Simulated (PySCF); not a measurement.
# C6H13B: results and run times by method

C6H13B (SMILES CC(C)BC1CC1) has 20 atoms, and is taken here as neutral and with spin multiplicity 1. A TDDFT calculation at the PBE0/def2-SVPD level (244 basis functions) took 44 s in PySCF, on 1 thread of an Arm Neoverse V1. Every run below took under a minute.

Neighbour distances: C–C 1.48 to 1.54 Å, B–C 1.54 to 1.59 Å, C–H 1.08 to 1.10 Å, B–H 1.17 Å. TDDFT calculations with polarisability, computed with PySCF 2.14.0 (with in-house routines). Settings: density fitting.
- PBE0 (def2-SVPD, 244 functions; 6 singlets and 2 triplets): 44 s on 1 thread of an Arm Neoverse V1; lowest singlet excitation 5.45 eV, HOMO–LUMO gap 7.05 eV
- X3LYP (STO-3G, 48 functions; 3 singlets; Tamm–Dancoff): 7.5 s on 1 thread of an Arm Neoverse N1; lowest singlet excitation 6.60 eV, HOMO–LUMO gap 8.17 eV

No ratio is drawn from the two times, since the runs differ in hardware and settings.

Times are wall-clock times, each measured once on a host shared with other jobs, which makes it rough. The results hold for the settings shown, and need not be converged.
